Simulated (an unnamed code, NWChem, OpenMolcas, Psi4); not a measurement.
# The cost of calculations on BNH3F3

BNH3F3 (SMILES [NH3+][B-](F)(F)F) has 8 atoms, and is taken here as neutral and with spin multiplicity 3, which need not be its ground state. A run at the CCSD(T)/cc-pVDZ level (85 basis functions) took 2.7 min in the unnamed code, on 1 thread of an Arm Neoverse V1.

Neighbour distances: B–F 1.37 Å, B–N 1.67 Å, N–H 1.02 Å. Single points, run with the unnamed code. Settings: cc-pVDZ (85 functions); unrestricted. Each run used 1 thread of an Arm Neoverse V1.

| Method | Energy (hartree) | Correlation energy (hartree) | Wall time | Notes |
| --- | --- | --- | --- | --- |
| PBE | −380.45593 | – | 17 s |  |
| revPBE | −380.71395 | – | 17 s |  |
| r²SCAN | −380.67507 | – | 33 s |  |
| HF | −379.06755 | – | 7.2 s |  |
| B3LYP | −380.83571 | – | 22 s |  |
| HSE06 | −380.43266 | – | 29 s |  |
| PBE0 | −380.44813 | – | 29 s |  |
| B2PLYP | −380.52187 | – | 18 s | 5 frozen orbitals |
| MP2 | −379.89395 | −0.82640 | 7.2 s | 5 frozen orbitals |
| RPA@PBE | −380.28789 | −1.29889 | 41 s | 5 frozen orbitals |
| CCSD(T) | −379.94073 | −0.87318 | 2.7 min | 5 frozen orbitals |

No ratio to PBE is drawn for the higher levels, because of different settings or searches for a lower state. MP2 gives 95 % of the correlation energy of CCSD(T).

The geometry is the same as above. Single points, run with Psi4 1.11. Settings: cc-pVDZ (85 functions); unrestricted.

| Method | Energy (hartree) | Correlation energy (hartree) | Dipole (D) | Notes |
| --- | --- | --- | --- | --- |
| BLYP | −380.78613 | – | 0.23 |  |
| TPSS | −380.87504 | – | 0.21 |  |
| HF | −379.06755 | – | 1.91 | also forces |
| B3LYP | −380.83571 | – | 0.15 |  |
| DSD-PBEP86 | −380.16726 | – | – | 5 frozen orbitals; density fitting for correlation |
| MP2 | −379.89395 | −0.82640 | – | 5 frozen orbitals |
| MP3 | −379.90201 | −0.83446 | – | 5 frozen orbitals |
| CCSD | −379.92070 | −0.85314 | – | 5 frozen orbitals |

MP2 gives 97 % of the correlation energy of CCSD.

The geometry is the same as above. Single points, run with NWChem 7.3.0. Settings: cc-pVDZ (85 functions); unrestricted.

| Method | Energy (hartree) | Correlation energy (hartree) | Dipole (D) | Notes |
| --- | --- | --- | --- | --- |
| PBE | −380.45593 | – | 0.26 |  |
| r²SCAN | −380.67507 | – | 0.10 |  |
| HF | −379.06755 | – | 1.91 |  |
| PBE0 | −380.44813 | – | 0.22 |  |
| B2PLYP | −380.52187 | – | – | 5 frozen orbitals |
| MP2 | −379.89395 | −0.82640 | – | 5 frozen orbitals |

No ratio to PBE is drawn for the higher levels, since the runs differ in hardware or settings.

The geometry is the same as above. Single points, run with OpenMolcas 26.06. Settings: cc-pVDZ (85 functions); unrestricted. Each one ran with 1 thread of an Intel Xeon Platinum 8488C (Sapphire Rapids).

| Method | Energy (hartree) | Dipole (D) |
| --- | --- | --- |
| PBE | −380.45593 | 0.27 |
| r²SCAN | −380.67508 | 0.10 |
| HF | −379.06755 | 1.91 |
| PBE0 | −380.44813 | 0.22 |

The CCSD(T) run was launched with `dft run run.yaml --threads 1 --pin off --max-ram 3480MiB --events-out events.jsonl --progress --plain --runs-dir runs`.

Each time is the wall time of a single run on a shared host, where other jobs can slow it. The times of the unnamed code are those of a development build of December 2026. Unless noted, its times include a search for a lower state from other starts. The results hold for the settings shown, and need not be converged.
